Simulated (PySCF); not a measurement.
# What OLYP and PBE0 cost for C3H6F3NSi

C3H6F3NSi (SMILES FC(F)=C(F)CN[SiH3]) has 14 atoms, and is taken here as neutral and with spin multiplicity 1. An NMR calculation at the PBE0/pcSseg-1 level (173 basis functions) took 44 s in PySCF, on 1 thread of an Arm Neoverse N1. Every run below took under a minute.

Neighbour distances include: Si–N 1.73 Å, C–F 1.33 to 1.35 Å, C–N 1.44 Å, C–C 1.33 to 1.51 Å. NMR calculations, run with PySCF 2.14.0 (with in-house routines). Settings: pcSseg-1 (173 functions); density fitting. Each one ran with 1 thread of an Arm Neoverse N1.
- OLYP: 44 s; mean C shielding 67.4 ppm, mean H shielding 28.11 ppm, HOMO–LUMO gap 5.01 eV
- PBE0 (also field gradients and fields on a grid): 44 s; mean C shielding 67.9 ppm, mean H shielding 28.10 ppm, HOMO–LUMO gap 7.23 eV

No ratio is drawn from the two times, since the runs differ in settings.

Times are wall-clock times, each measured once on a shared host, where other jobs can slow it. The results hold for the settings shown, and need not be converged.
